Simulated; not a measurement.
# C5H6BF: results and run times by method

C5H6BF (SMILES BC1=CCC(F)=C1) has 13 atoms, and is taken here as neutral and with spin multiplicity 1. A run at the r²SCAN-D4/def2-SVP level (128 basis functions) finished in 2.2 s, on 2 threads of an Intel Xeon at 2.7 GHz. Every run below took under ten seconds.

Neighbour distances include: C–F 1.34 Å, C–C 1.33 to 1.49 Å, B–C 1.54 Å, C–H 1.07 to 1.09 Å. Single points, computed with an electronic-structure code. Each one ran with 2 threads of an Intel Xeon at 2.7 GHz.
- r²SCAN-D4 (def2-SVP, 128 functions; no search from other starts): 2.2 s; energy −318.35562 hartree, HOMO–LUMO gap 2.93 eV
- HF (STO-3G, 41 functions): 0.26 s; energy −312.86842 hartree

No ratio is drawn from the two times, since the runs differ in settings.

The r²SCAN-D4/def2-SVP run was launched with `dft run input.yaml --threads 2 --pin off --max-ram 5220MiB --events-out events.jsonl --progress --plain --runs-dir runs`.

Times are wall-clock times, each measured once on a shared host, where other jobs can slow it. The program was a development build of December 2026, and later builds may differ in speed. Unless noted, its times include a search for a lower state from other starts. Results belong to these settings; their convergence is not shown here.
